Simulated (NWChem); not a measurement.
# How long does MP2 take for BGeH4OF?

BGeH4OF has 8 atoms, and is taken here as neutral and with spin multiplicity 1. A run at the MP2/3-21G level (57 basis functions) finished in 2.7 s in NWChem, on 1 thread of an Intel Xeon 6975P-C (Granite Rapids). Every run below took under a minute.

Neighbour distances include: Ge–F 1.76 Å, B–O 1.35 Å, Ge–H 1.61 Å, O–H 0.96 Å. No bond of normal length joins GeHF and BH3O, which come within 2.17 Å. Single point, run with NWChem 7.3.0. Settings: def2-SVPD (136 functions). B3LYP-D3(BJ) took 29 s on 1 thread of an AMD EPYC 9R14 (Zen 4). Result: energy −2279.01298 hartree, dipole 1.63 D.

Another geometry was used too. Neighbour distances include: Ge–F 1.76 Å, B–O 1.35 Å, Ge–H 1.61 Å, O–H 0.96 Å. No bond of normal length joins BH3O and GeHF, which come within 3.48 Å. Single point, run with NWChem 7.3.0. Settings: 3-21G (57 functions). MP2 (12 frozen orbitals) took 2.7 s on 1 thread of an Intel Xeon 6975P-C (Granite Rapids). Result: energy −2265.92465 hartree, correlation energy −0.34008 hartree.

The MP2/3-21G run was launched with `nwchem bfgeh4o.nw > bfgeh4o.out`.

Each time is the wall time of a single run on a host shared with other jobs, which makes it rough. Results belong to these settings; their convergence is not shown here.
